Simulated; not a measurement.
The cost of calculations on AgIn5S8

The system is a crystal of composition AgIn5S8. A run at the HSE06 level (14 atoms, 2×2×2 k mesh) took 72 s, on one NVIDIA H100 GPU and 2 threads of an AMD EPYC 7R13 (Zen 3). Every run below took under five minutes.

Cell: 14 atoms, space group F-43m, edges of 7.695 Å, angles of 60°, 23.01 Å³ per atom. Single points with forces, stress and bands on a path, run with an electronic-structure code. Settings: no spin polarisation. Each run used one NVIDIA H100 GPU and 2 threads of an AMD EPYC 7R13 (Zen 3).

Method  Basis        k mesh  Gap (eV)  Pressure (GPa)  Largest force (eV/Å)  Wall time
PBE     PAW, 420 eV  4×4×4   0.05      2.0             0.174                 45 s
r²SCAN  PAW, 500 eV  4×4×4   0.46      0.0             0.005                 29 s
HSE06   PAW, 420 eV  2×2×2   1.02      −0.1            0.278                 72 s

No ratio to PBE is drawn for r²SCAN or HSE06, since the runs differ in settings. A busy host probably lengthened the runs of PBE and r²SCAN.

Starting cell: 14 atoms, space group F-43m, edges of 7.769 Å, angles of 60°, 23.69 Å³ per atom. Relaxation of cell and atoms, run with an electronic-structure code. Further output: fields on a grid. Settings: plane waves to 500 eV with PAW; a 4×4×4 k mesh; no spin polarisation. r²SCAN took 28 s on one NVIDIA H100 GPU and 2 threads of an AMD EPYC 7R13 (Zen 3). Result: relaxed volume 23.01 Å³/atom, gap 0.46 eV.

A busy host probably lengthened the run of r²SCAN.

Times are wall-clock times, each measured once on a host shared with other jobs, which makes it rough. Other jobs may have used the GPU too. The program was a development build of December 2026, and later builds may differ in speed. Gaps are read on the k mesh, which can miss the band edges. The results hold for the settings shown, and need not be converged.
